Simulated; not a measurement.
Si7H2: results and run times by method

Si7H2 has 9 atoms, and is taken here as neutral and with spin multiplicity 1. A run at the CCSD(T)/def2-TZVP level (271 basis functions) finished in 8.5 min, on 4 threads of an Arm Neoverse V1, building on an earlier run. Every run below took under ten minutes.

Neighbour distances: Si–Si 2.23 to 2.62 Å, Si–H 1.52 to 1.53 Å. Single points, run with an electronic-structure code. Settings: def2-TZVP (271 functions); no search from other starts; started from an earlier run. Hardware for each run: 4 threads of an Arm Neoverse V1.

Method     Energy (hartree)  Correlation energy (hartree)  HOMO–LUMO gap (eV)  Dipole (D)  Wall time  Notes
PBE-D4     −2026.63039       –                             1.67                0.66        5.5 s      also forces
r²SCAN-D4  −2027.43362       –                             1.85                –           10 s
LC-ωPBE    −2026.84816       –                             6.59                –           7.0 s
PBE0-D4    −2026.78180       –                             2.94                –           9.5 s
PBE-QIDH   −2026.13215       –                             –                   –           15 s       35 frozen orbitals
CCSD(T)    −2024.44341       −0.91476                      –                   –           8.5 min    35 frozen orbitals

No ratio to PBE-D4 is drawn for the higher levels, since the runs differ in settings.

The CCSD(T) run was launched with:
    dft run in.yaml --threads 4 --pin off --events-out ev --progress --plain --max-ram 4787MiB

Times are wall-clock times, each measured once on a shared host, where other jobs can slow it. The times of the program are those of a development build of December 2026. The results hold for the settings shown, and need not be converged.
